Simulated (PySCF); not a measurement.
C3H3CeN4 at 2 levels of theory: results, times and hardware

C3H3CeN4 has 11 atoms, and is taken here as neutral and with spin multiplicity 1. A run at the M06-L level (146 basis functions) took 27 s in PySCF, on 4 threads of an Intel Xeon at 2.5 GHz (Skylake/Cascade Lake), building on an earlier run. Every run below took under a minute.

Neighbour distances: Ce–N 2.57 Å, Ce–C 2.49 Å, C–N 1.17 Å, N–H 1.02 Å. Single points with forces, computed with PySCF 2.14.0. Settings: Ce lcecp-1-SVP with ECP47, C def2-SVP, N def2-SVP, H def2-SVP (146 functions); density fitting; one f electron in the core, outside the multiplicity; started from an earlier run. Each one ran with 4 threads of an Intel Xeon at 2.5 GHz (Skylake/Cascade Lake).

Method  Energy (hartree)  HOMO–LUMO gap (eV)  Dipole (D)  Wall time
M06-L   −367.10946        4.65                1.24        27 s
TPSS    −367.21621        4.38                1.50        29 s

No cost ratio is given, because of a start from an earlier run.

The M06-L run was launched with:
    OMP_NUM_THREADS=4 python run.py

Each time is the wall time of a single run on a shared host, where other jobs can slow it. The results hold for the settings shown, and need not be converged.
